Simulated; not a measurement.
# What HF and r²SCAN cost for CH3NSiZn

CH3NSiZn has 7 atoms, and is taken here as neutral and with spin multiplicity 1. A run at the r²SCAN-D4/def2-SVP level (92 basis functions) finished in 1.8 s, on 2 threads of an Arm Neoverse V1. Every run below took under ten seconds.

Neighbour distances: Zn–Si 2.89 Å, Si–C 1.87 Å, C–N 1.15 Å, Si–H 1.47 to 1.48 Å. Single points, run with an electronic-structure code. Each one ran with 2 threads of an Arm Neoverse V1.
- r²SCAN-D4 (def2-SVP, 92 functions; no search from other starts): 1.8 s; energy −2162.98217 hartree
- HF (STO-3G, 40 functions): 2.9 s; energy −2135.64321 hartree

No cost ratio is given, since the runs differ in settings.

The r²SCAN-D4/def2-SVP run was launched with `dft run input.yaml --threads 2 --pin off --max-ram 4350MiB --events-out events.jsonl --progress --plain --runs-dir runs`.

Times are wall-clock times, each measured once on a shared host, where other jobs can slow it. The times of the program are those of a development build of December 2026. Unless noted, its times include a search for a lower state from other starts. Results belong to these settings; their convergence is not shown here.
